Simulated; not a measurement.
# How long does r²SCAN take for C6H9FSi?

C6H9FSi (SMILES FC[SiH2]C1=CC=CC1) has 17 atoms, and is taken here as neutral and with spin multiplicity 1. A run at the r²SCAN-D4/def2-SVP level (161 basis functions) took 2.1 s, on 4 threads of an Arm Neoverse V2. Every run below took under ten seconds.

Neighbour distances include: Si–C 1.87 to 1.92 Å, C–F 1.38 Å, C–C 1.34 to 1.50 Å, Si–H 1.47 Å. Single points, run with an electronic-structure code. Each run used 4 threads of an Arm Neoverse V2.
- r²SCAN-D4 (def2-SVP, 161 functions; no search from other starts): 2.1 s; energy −622.79307 hartree
- HF (STO-3G, 53 functions): 0.20 s; energy −613.27278 hartree

No cost ratio is given, since the runs differ in settings.

The r²SCAN-D4/def2-SVP run was launched with `dft run input.yaml --threads 4 --pin off --max-ram 7830MiB --events-out events.jsonl --progress --plain --runs-dir runs`.

Times are wall-clock times, each measured once on a host shared with other jobs, which makes it rough. The times of the program are those of a development build of December 2026. Unless noted, its times include a search for a lower state from other starts. The results hold for the settings shown, and need not be converged.
